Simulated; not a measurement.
# What r²SCAN and CCSD(T) cost for SnSiH4O

SnSiH4O (SMILES O[SiH2][SnH]) has 7 atoms, and is taken here as neutral and with spin multiplicity 1. A run at the CCSD(T)/def2-TZVP level (142 basis functions) finished in 50 s, on 1 thread of an Arm Neoverse V1. Every run below took under a minute.

Neighbour distances include: Sn–Si 2.71 Å, Si–O 1.70 Å, Sn–H 1.82 Å, Si–H 1.50 to 1.52 Å. Single points, computed with an electronic-structure code. Settings: core potential. Each run used 1 thread of an Arm Neoverse V1.

| Method | Basis | Energy (hartree) | Correlation energy (hartree) | HOMO–LUMO gap (eV) | Dipole (D) | Wall time | Notes |
| --- | --- | --- | --- | --- | --- | --- | --- |
| PBE0 | def2-TZVPD (175 functions) | −581.27751 | – | 3.06 | 1.98 | 9.6 s | also forces |
| CCSD(T) | def2-TZVP (142 functions) | −580.23980 | −0.70667 | – | – | 50 s | 10 frozen orbitals |

No ratio is drawn from the two times, since the runs differ in settings.

Another geometry was used too. Neighbour distances include: Sn–Si 2.63 Å, Si–O 1.64 Å, Sn–H 1.82 Å, Si–H 1.47 to 1.48 Å. Single point, computed with an electronic-structure code. Settings: def2-SVP (78 functions); no search from other starts; core potential. r²SCAN-D4 took 2.1 s on 1 thread of an Arm Neoverse V1. Result: energy −581.27622 hartree.

The CCSD(T)/def2-TZVP run was launched with `dft run input.yaml --threads 1 --pin off --max-ram 2610MiB --events-out events.jsonl --progress --plain --runs-dir runs`.

Times are wall-clock times, each measured once on a shared host, where other jobs can slow it. The times of the program are those of a development build of December 2026. Unless noted, its times include a search for a lower state from other starts. Results belong to these settings; their convergence is not shown here.
